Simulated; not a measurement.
# What HF and r²SCAN cost for SnSiHClF

SnSiHClF (SMILES F[Si]=[SnH][Cl]) has 5 atoms, and is taken here as neutral and with spin multiplicity 2. A run at the r²SCAN-D4/def2-SVP level (81 basis functions) finished in 8.4 s, on 1 thread of an Intel Xeon at 2.5 GHz (Skylake/Cascade Lake). Every run below took under a minute.

Neighbour distances: Sn–Cl 2.46 Å, Sn–Si 2.71 Å, Si–F 1.63 Å, Sn–H 2.05 Å. Single points, computed with an electronic-structure code. Settings: unrestricted. Each one ran with 1 thread of an Intel Xeon at 2.5 GHz (Skylake/Cascade Lake).
- r²SCAN-D4 (def2-SVP, 81 functions; no search from other starts; core potential): 8.4 s; energy −1064.10052 hartree
- HF (STO-3G, 51 functions): 26 s; energy −6802.00141 hartree

No ratio is drawn from the two times, since the runs differ in settings. ⟨S²⟩ of the unrestricted determinant reaches 1.43, against 0.75 for a pure spin state.

The r²SCAN-D4/def2-SVP run was launched with `dft run input.yaml --threads 1 --pin off --max-ram 2610MiB --events-out events.jsonl --progress --plain --runs-dir runs`.

Each time is the wall time of a single run on a host shared with other jobs, which makes it rough. The program was a development build of December 2026, and later builds may differ in speed. Unless noted, its times include a search for a lower state from other starts. Results belong to these settings; their convergence is not shown here.
